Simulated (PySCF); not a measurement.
# What OLYP and PBE0 cost for C4H13AsB

C4H13AsB (SMILES BC[As+](C)(C)C) has 19 atoms, and is taken here with a charge of +1 and with spin multiplicity 1. A TDDFT calculation at the PBE0/def2-SVPD level (242 basis functions) needed 43 s in PySCF, on 1 thread of an Intel Xeon Platinum 8488C (Sapphire Rapids). Every run below took under a minute.

Neighbour distances: C–As 1.93 to 1.95 Å, B–C 1.58 Å, C–H 1.09 to 1.10 Å, B–H 1.16 to 1.17 Å. TDDFT calculations with polarisability, computed with PySCF 2.14.0 (with in-house routines). Settings: density fitting. Each run used 1 thread of an Intel Xeon Platinum 8488C (Sapphire Rapids).

| Method | Basis | Lowest singlet excitation (eV) | HOMO–LUMO gap (eV) | Wall time | Notes |
| --- | --- | --- | --- | --- | --- |
| OLYP | def2-SVP (167 functions) | 5.60 | 5.47 | 30 s | 6 singlets and 5 triplets |
| PBE0 | def2-SVPD (242 functions) | 5.80 | 7.69 | 43 s | 6 singlets and 2 triplets |

No ratio is drawn from the two times, since the runs differ in settings.

Each time is the wall time of a single run on a shared host, where other jobs can slow it. Results belong to these settings; their convergence is not shown here.
